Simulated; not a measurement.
# C3H9AlO at 2 levels of theory: results, times and hardware

C3H9AlO has 14 atoms, and is taken here with a charge of +1 and with spin multiplicity 2. A run at the RPA@HF/cc-pVTZ level (280 basis functions) finished in 68 s, on 4 threads of an Intel Xeon Platinum 8259CL (Cascade Lake).

Neighbour distances: Al–C 1.95 to 1.98 Å, C–O 1.43 Å, O–H 0.96 Å, C–H 1.09 to 1.10 Å. Single points, run with an electronic-structure code. Settings: unrestricted. Each one ran with 4 threads of an Intel Xeon Platinum 8259CL (Cascade Lake).
- RPBE-D3(BJ)-ATM (aug-pcseg-2, 441 functions; no search from other starts): 13 s; energy −437.19365 hartree
- RPA@HF (cc-pVTZ, 280 functions; 9 frozen orbitals): 68 s; energy −436.40310 hartree, correlation energy −1.02332 hartree

No ratio is drawn from the two times, since the runs differ in settings.

The RPA@HF/cc-pVTZ run was launched with `dft run in.yaml --threads 4 --pin off --events-out ev --progress --plain --max-ram 10444MiB`.

Times are wall-clock times, each measured once on a shared host, where other jobs can slow it. The program was a development build of December 2026, and later builds may differ in speed. Unless noted, its times include a search for a lower state from other starts. Results belong to these settings; their convergence is not shown here.
